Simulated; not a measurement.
# Mo4Se8 at 2 levels of theory: results, times and hardware

The system is a slab of composition Mo4Se8. A run at the r²SCAN level (12 atoms, 9×9×1 k mesh) needed 52 s, on 2 threads of an Intel Xeon Platinum 8375C (Ice Lake). Every run below took under a minute.

Cell: 12 atoms, edges of 3.269, 3.269 and 37.992 Å, angles of 90°, 90° and 120°. Single points with forces and stress, computed with an electronic-structure code. Settings: a 9×9×1 k mesh; no spin polarisation. Each run used 2 threads of an Intel Xeon Platinum 8375C (Ice Lake).

| Method | Basis | Gap (eV) | Largest force (eV/Å) | Wall time |
| --- | --- | --- | --- | --- |
| PBEsol | PAW, 420 eV | 1.10 | 0.037 | 13 s |
| r²SCAN | PAW, 500 eV | 1.25 | 0.104 | 52 s |

No ratio is drawn from the two times, since the runs differ in settings.

The r²SCAN run was launched with `dft run input.yaml --threads 2 --pin off --max-ram 5120MiB --backend cpu --events-out ev --progress --plain --runs-dir out`.

Each time is the wall time of a single run on a host shared with other jobs, which makes it rough. The program was a development build of December 2026, and later builds may differ in speed. Gaps lie between the cell's highest filled and lowest empty level on the k mesh. The results hold for the settings shown, and need not be converged.
